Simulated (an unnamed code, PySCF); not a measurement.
Timings for C3H9PSi: PBE, CCSD(T) and more

C3H9PSi (SMILES P[SiH2]C1CC1) has 14 atoms, and is taken here as neutral and with spin multiplicity 1. A run at the CCSD(T)/def2-TZVPP level (303 basis functions) finished in 14 min in the unnamed code, on 4 threads of an Arm Neoverse V1.

Neighbour distances include: Si–P 2.26 Å, Si–C 1.85 Å, C–C 1.49 to 1.51 Å, P–H 1.42 Å. Single points, computed with the unnamed code. Each one ran with 4 threads of an Arm Neoverse V1.

Method     Basis                       Energy (hartree)  Correlation energy (hartree)  HOMO–LUMO gap (eV)  Dipole (D)  Wall time  Notes
LDA        def2-TZVPP (303 functions)  −747.05245        –                             5.86                –           1.8 s
BLYP-D4    def2-TZVPP (303 functions)  −750.55767        –                             5.84                –           2.8 s
B97M-V     def2-TZVPP (303 functions)  −750.46432        –                             6.35                –           12 s
r²SCAN-D4  def2-TZVPP (303 functions)  −750.49225        –                             6.37                1.79        6.5 s      also forces
HSE06-D4   def2-TZVPP (303 functions)  −750.20750        –                             7.12                –           4.9 s
PBE0-D4    def2-TZVPP (303 functions)  −750.22972        –                             7.89                –           4.5 s
ωB97X-V    def2-TZVPP (303 functions)  −750.48823        –                             12.10               –           11 s
PBE-QIDH   def2-TZVPP (303 functions)  −750.03106        –                             –                   –           8.0 s      13 frozen orbitals
MP2        def2-QZVPP (581 functions)  −749.42082        −0.84466                      –                   –           40 s       13 frozen orbitals
RPA@PBE    def2-TZVPP (303 functions)  −749.87598        −1.38178                      –                   –           7.5 s      13 frozen orbitals
CCSD(T)    def2-TZVPP (303 functions)  −749.44437        −0.89231                      –                   –           14 min     13 frozen orbitals

With matching settings and hardware, PBE-QIDH/def2-TZVPP took about 4.5 times as long as LDA/def2-TZVPP, RPA@PBE/def2-TZVPP about 4.2 times and CCSD(T)/def2-TZVPP about 460 times. No ratio to LDA/def2-TZVPP is drawn for r²SCAN-D4/def2-TZVPP or MP2/def2-QZVPP, since the runs differ in settings.

Another geometry was used too. Neighbour distances include: Si–P 2.27 Å, Si–C 1.86 Å, C–C 1.49 to 1.51 Å, P–H 1.43 Å. NMR calculations, run with PySCF 2.14.0 (with in-house routines). Settings: pcSseg-1 (144 functions); density fitting. Hardware for each run: 1 thread of an Arm Neoverse V2.

Method  Mean C shielding (ppm)  Mean H shielding (ppm)  HOMO–LUMO gap (eV)
PBE     177.4                   29.67                   5.98
PBE0    183.3                   29.79                   7.95

The CCSD(T)/def2-TZVPP run was launched with:
    dft run in.yaml --threads 4 --pin off --events-out ev --progress --plain --max-ram 10444MiB

Times are wall-clock times, each measured once on a shared host, where other jobs can slow it. The times of the unnamed code are those of a development build of December 2026. Unless noted, its times include a search for a lower state from other starts. The results hold for the settings shown, and need not be converged.
